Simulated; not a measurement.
# What PBE and CCSD(T) cost for Si2H6SeO

Si2H6SeO (SMILES O[SiH2][SiH2][SeH]) has 10 atoms, and is taken here as neutral and with spin multiplicity 1. A run at the CCSD(T)/def2-TZVPP level (247 basis functions) took 87 s, on 4 threads of an Intel Xeon Platinum 8488C (Sapphire Rapids). Every run below took under five minutes.

Neighbour distances include: Si–Se 2.30 Å, Si–Si 2.34 Å, Si–O 1.65 Å, Se–H 1.47 Å. Single points, computed with an electronic-structure code. Hardware for each run: 4 threads of an Intel Xeon Platinum 8488C (Sapphire Rapids).

| Method | Basis | Energy (hartree) | Correlation energy (hartree) | HOMO–LUMO gap (eV) | Dipole (D) | Wall time | Notes |
| --- | --- | --- | --- | --- | --- | --- | --- |
| PBE-D4 | def2-TZVPP (247 functions) | −3058.75071 | – | 4.40 | 1.00 | 1.8 s | also forces |
| r²SCAN-D4 | def2-TZVPP (247 functions) | −3059.39205 | – | 4.92 | 1.03 | 3.0 s | also forces |
| B3LYP-D4 | def2-TZVPP (247 functions) | −3059.58889 | – | 5.91 | 1.09 | 3.6 s | also forces |
| PBE0-D4 | def2-TZVPP (247 functions) | −3058.88841 | – | 6.31 | – | 2.5 s |  |
| ωB97X-V | def2-TZVPP (247 functions) | −3059.15375 | – | 10.54 | – | 5.5 s |  |
| B2PLYP | def2-TZVPP (247 functions) | −3058.81741 | – | – | – | 4.1 s | 20 frozen orbitals |
| MP2 | def2-QZVPP (466 functions) | −3057.37131 | −1.10949 | – | – | 16 s | 20 frozen orbitals |
| CCSD(T) | def2-TZVPP (247 functions) | −3057.03353 | −0.84089 | – | – | 87 s | 20 frozen orbitals |

At the same numerical settings on the same kind of machine, r²SCAN-D4/def2-TZVPP took about 1.6 times as long as PBE-D4/def2-TZVPP, and B3LYP-D4/def2-TZVPP about 2.0 times. No ratio to PBE-D4/def2-TZVPP is drawn for the other higher levels, since the runs differ in settings.

The CCSD(T)/def2-TZVPP run was launched with `dft run in.yaml --threads 4 --pin off --events-out ev --progress --plain --max-ram 10444MiB`.

Each time is the wall time of a single run on a host shared with other jobs, which makes it rough. The program was a development build of December 2026, and later builds may differ in speed. Unless noted, its times include a search for a lower state from other starts. Results belong to these settings; their convergence is not shown here.
